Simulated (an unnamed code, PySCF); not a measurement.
# C3H12Si2: results and run times by method

C3H12Si2 (SMILES CC([SiH3])C[SiH3]) has 17 atoms, and is taken here as neutral and with spin multiplicity 1. A run at the CCSD(T)/def2-SVP level (138 basis functions) took 20 s in the unnamed code, on 2 threads of an Intel Xeon Platinum 8259CL (Cascade Lake).

Neighbour distances: Si–C 1.90 to 1.91 Å, C–C 1.54 to 1.55 Å, Si–H 1.49 to 1.50 Å, C–H 1.10 to 1.11 Å. Single points, run with the unnamed code. Hardware for each run: 2 threads of an Intel Xeon Platinum 8259CL (Cascade Lake).
- MP2 (def2-TZVPP, 345 functions; 13 frozen orbitals): 14 s; energy −699.30502 hartree, correlation energy −0.79351 hartree
- CCSD(T) (def2-SVP, 138 functions; 13 frozen orbitals): 20 s; energy −698.93141 hartree, correlation energy −0.75194 hartree

No ratio is drawn from the two times, since the runs differ in settings.

Another geometry was used too. Neighbour distances: Si–C 1.90 to 1.91 Å, C–C 1.53 Å, Si–H 1.46 to 1.47 Å, C–H 1.09 to 1.10 Å. TDDFT calculation with polarisability, run with PySCF 2.14.0 (with in-house routines). Settings: def2-SVPD (204 functions); density fitting; PBE0 (6 singlets and 2 triplets). Result: lowest singlet excitation 6.87 eV, HOMO–LUMO gap 7.99 eV.

Neighbour distances: Si–C 1.90 to 1.91 Å, C–C 1.53 Å, Si–H 1.46 to 1.47 Å, C–H 1.09 to 1.10 Å. Single point, computed with the unnamed code. Settings: def2-SVP (138 functions); no search from other starts. r²SCAN-D4 took 3.6 s on 2 threads of an Intel Xeon Platinum 8259CL (Cascade Lake). Result: energy −700.10752 hartree, HOMO–LUMO gap 7.51 eV.

The CCSD(T)/def2-SVP run was launched with `dft run input.yaml --threads 2 --pin off --max-ram 5220MiB --events-out events.jsonl --progress --plain --runs-dir runs`.

Times are wall-clock times, each measured once on a host shared with other jobs, which makes it rough. The times of the unnamed code are those of a development build of December 2026. Unless noted, its times include a search for a lower state from other starts. Results belong to these settings; their convergence is not shown here.
